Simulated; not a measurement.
The cost of calculations on C2H5MgO

C2H5MgO has 9 atoms, and is taken here as neutral and with spin multiplicity 2. A run at the r²SCAN-D4/def2-SVP level (85 basis functions) needed 1.8 s, on 2 threads of an Arm Neoverse V2.

Neighbour distances include: Mg–O 2.58 Å, Mg–C 2.19 Å, C–O 1.17 Å, Mg–H 1.69 Å. No bond of normal length joins CHMgO and CH4, which come within 3.06 Å. Single points, run with an electronic-structure code. Settings: unrestricted. Hardware for each run: 2 threads of an Arm Neoverse V2.

Method     Basis                    Energy (hartree)  Wall time  Notes
r²SCAN-D4  def2-SVP (85 functions)  −354.13430        1.8 s      no search from other starts
HF         STO-3G (29 functions)    −348.54545        0.14 s

No ratio is drawn from the two times, since the runs differ in settings.

The r²SCAN-D4/def2-SVP run was launched with:
    dft run input.yaml --threads 2 --pin off --max-ram 4350MiB --events-out events.jsonl --progress --plain --runs-dir runs

Each time is the wall time of a single run on a host shared with other jobs, which makes it rough. The times of the program are those of a development build of December 2026. Unless noted, its times include a search for a lower state from other starts. Results belong to these settings; their convergence is not shown here.
